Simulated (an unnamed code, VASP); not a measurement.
# How long does r²SCAN take for La2GaP3?

The system is a crystal of composition La2GaP3. A relaxation of cell and atoms at the r²SCAN+rVV10 level (6 atoms, 4×4×6 k mesh) needed 2.6 h in VASP, with 1 MPI rank on an Intel Xeon.

Starting cell: 6 atoms, space group Cmmm, edges of 7.397, 7.397 and 3.795 Å, angles of 90°, 90° and 132.6°, 25.45 Å³ per atom. Relaxation of cell and atoms, run with VASP 6.6.1. Settings: plane waves to 550 eV with PAW (Ga_d, La, P); a 4×4×6 k mesh; no spin polarisation. r²SCAN+rVV10 took 2.6 h with 1 MPI rank on an Intel Xeon. Result: relaxed volume 26.48 Å³/atom, no gap.

The time of r²SCAN+rVV10 includes a first relaxation with PBE, which took 32 min.

Starting cell: 12 atoms, space group P1, edges of 7.267, 7.291 and 7.402 Å, angles of 89.4°, 90.4° and 131.9°, 24.31 Å³ per atom. Relaxation of cell and atoms, computed with the unnamed code. Settings: plane waves to 420 eV with PAW; a 4×4×2 k mesh; no spin polarisation; PBEsol. Result: relaxed volume 24.56 Å³/atom, no gap.

Each step of the r²SCAN+rVV10 run was launched with `mpirun -np 1 vasp_std > vasp.out`.

Each time is the wall time of a single run on a shared host, where other jobs can slow it. The results hold for the settings shown, and need not be converged.
